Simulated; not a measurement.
# Timings for Co16Cl: PBE, r²SCAN and more

The system is a slab of composition Co16Cl. A run at the r²SCAN level (17 atoms, 6×6×1 k mesh) needed 28 s, on one NVIDIA H100 GPU and 2 threads of an AMD EPYC 7R13 (Zen 3). Every run below took under a minute.

Cell: 17 atoms, edges of 5.020, 5.020 and 22.607 Å, angles of 90°, 90° and 60°. Single points with forces, run with an electronic-structure code. Settings: a 6×6×1 k mesh; spin-polarised. Each run used one NVIDIA H100 GPU and 2 threads of an AMD EPYC 7R13 (Zen 3).
- PBE (plane waves to 420 eV with PAW): 42 s; no gap, largest force 0.744 eV/Å, net moment 27.11 μB
- PBEsol (plane waves to 420 eV with PAW): 17 s; no gap, largest force 0.898 eV/Å, net moment 27.04 μB
- r²SCAN (plane waves to 500 eV with PAW): 28 s; no gap, largest force 0.976 eV/Å, net moment 29.22 μB

No ratio to PBE is drawn for r²SCAN, since the runs differ in settings. The forces show that the atoms are well away from equilibrium.

Times are wall-clock times, each measured once on a host shared with other jobs, which makes it rough. Other jobs may have used the GPU too. The times of the program are those of a development build of December 2026. The results hold for the settings shown, and need not be converged.
